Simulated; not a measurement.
# How long does r²SCAN take for BaRu2As2?

The system is a crystal of composition BaRu2As2. A relaxation of cell and atoms at the r²SCAN level (5 atoms, 9×9×9 k mesh) took 1.7 min, on 2 threads of an Arm Neoverse V1. Every run below took under ten minutes.

Starting cell: 5 atoms, space group I4/mmm, edges of 6.877 Å, angles of 144.7°, 144.7° and 50.8°, 21.62 Å³ per atom. Relaxations of cell and atoms, run with an electronic-structure code. Settings: no spin polarisation.
- LDA (plane waves to 420 eV with PAW; 9×9×9 mesh): 17 s on 2 threads of an AMD EPYC 9R45 (Zen 5); relaxed volume 20.19 Å³/atom, no gap
- revPBE-D3(BJ) (plane waves to 420 eV with PAW; 9×9×9 mesh): 16 s on 2 threads of an AMD EPYC 9R45 (Zen 5); relaxed volume 20.43 Å³/atom, no gap
- r²SCAN (plane waves to 500 eV with PAW; 9×9×9 mesh): 1.7 min on 2 threads of an Arm Neoverse V1; relaxed volume 21.49 Å³/atom, no gap
- r²SCAN (plane waves to 500 eV with PAW; 12×12×12 mesh; also fields on a grid): 7.9 min on 1 thread of an Intel Xeon Platinum 8259CL (Cascade Lake); relaxed volume 21.49 Å³/atom, no gap

No ratio to LDA is drawn for r²SCAN (9×9×9 mesh) or r²SCAN (12×12×12 mesh), since the runs differ in hardware and settings.

The r²SCAN (9×9×9 mesh) run was launched with `dft run input.yaml --threads 2 --pin off --max-ram 5632MiB --backend cpu --events-out ev --progress --plain --runs-dir out`.

Times are wall-clock times, each measured once on a shared host, where other jobs can slow it. The times of the program are those of a development build of December 2026. The results hold for the settings shown, and need not be converged.
